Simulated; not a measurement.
# What LDA and CCSD(T) cost for CH4Cl3NTi

CH4Cl3NTi has 10 atoms, and is taken here as neutral and with spin multiplicity 1. A run at the CCSD(T)/def2-SVP level (133 basis functions) needed 23 s, on 4 threads of an Arm Neoverse V2. Every run below took under a minute.

Neighbour distances include: Ti–Cl 2.18 to 2.20 Å, Ti–N 1.83 Å, Ti–C 2.92 Å, C–N 1.45 Å. Single points, run with an electronic-structure code. Each run used 4 threads of an Arm Neoverse V2.

| Method | Basis | Energy (hartree) | Correlation energy (hartree) | HOMO–LUMO gap (eV) | Dipole (D) | Wall time | Notes |
| --- | --- | --- | --- | --- | --- | --- | --- |
| LDA | def2-TZVPP (308 functions) | −2318.36490 | – | 2.65 | – | 2.9 s |  |
| BLYP-D4 | def2-TZVPP (308 functions) | −2325.68070 | – | 2.73 | – | 4.5 s |  |
| B97M-V | def2-TZVPP (308 functions) | −2325.09149 | – | 3.16 | – | 23 s |  |
| r²SCAN-D4 | def2-TZVPP (308 functions) | −2325.50477 | – | 3.07 | 3.63 | 11 s | also forces |
| HSE06-D4 | def2-TZVPP (308 functions) | −2324.86153 | – | 4.21 | – | 9.5 s |  |
| PBE0-D4 | def2-TZVPP (308 functions) | −2324.89833 | – | 4.99 | – | 9.0 s |  |
| ωB97X-V | def2-TZVPP (308 functions) | −2325.29052 | – | 9.52 | – | 19 s |  |
| B2PLYP | def2-TZVPP (308 functions) | −2325.03315 | – | – | – | 15 s | 22 frozen orbitals |
| MP2 | def2-TZVPP (308 functions) | −2323.25208 | −1.40106 | – | – | 9.5 s | 22 frozen orbitals |
| RPA@PBE | def2-TZVPP (308 functions) | −2323.96211 | −2.23459 | – | – | 13 s | 22 frozen orbitals |
| CCSD(T) | def2-SVP (133 functions) | −2322.26704 | −1.12433 | – | – | 23 s | 22 frozen orbitals |

At the same numerical settings on the same kind of machine, B2PLYP/def2-TZVPP took about 5.1 times as long as LDA/def2-TZVPP, MP2/def2-TZVPP about 3.3 times and RPA@PBE/def2-TZVPP about 4.4 times. No ratio to LDA/def2-TZVPP is drawn for r²SCAN-D4/def2-TZVPP or CCSD(T)/def2-SVP, since the runs differ in settings.

The CCSD(T)/def2-SVP run was launched with `dft run in.yaml --threads 4 --pin off --events-out ev --progress --plain --max-ram 11315MiB`.

Times are wall-clock times, each measured once on a shared host, where other jobs can slow it. The program was a development build of December 2026, and later builds may differ in speed. Unless noted, its times include a search for a lower state from other starts. Results belong to these settings; their convergence is not shown here.
